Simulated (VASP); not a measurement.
# How long does r²SCAN take for Ga3Al2Sb3?

The system is a crystal of composition Ga3Al2Sb3. A run at the r²SCAN level (8 atoms, 12×12×4 k mesh) took 24 min in VASP, with 1 MPI rank on an AMD EPYC (Zen 5).

Cell: 8 atoms, space group P-3m1, edges of 4.189, 4.189 and 12.396 Å, angles of 90°, 90° and 120°, 23.55 Å³ per atom. Single points with forces and stress, computed with VASP 6.6.1. Settings: no spin polarisation. Each run used 1 MPI rank on an AMD EPYC (Zen 5).
- PBE (plane waves to 500 eV with PAW (Al, Ga_d, Sb); 6×6×2 mesh; also fields on a grid): 82 s; no gap, pressure 0.1 GPa, largest force 0.032 eV/Å
- r²SCAN (plane waves to 550 eV with PAW (Al, Ga_d, Sb); 12×12×4 mesh): 24 min; no gap, pressure −1.6 GPa, largest force 0.095 eV/Å

No ratio is drawn from the two times, since the runs differ in settings. The time of r²SCAN includes a first step with PBE, which took 5.3 min.

Each step of the r²SCAN run was launched with `mpirun -np 1 vasp_std > vasp.out`.

Times are wall-clock times, each measured once on a shared host, where other jobs can slow it. The results hold for the settings shown, and need not be converged.
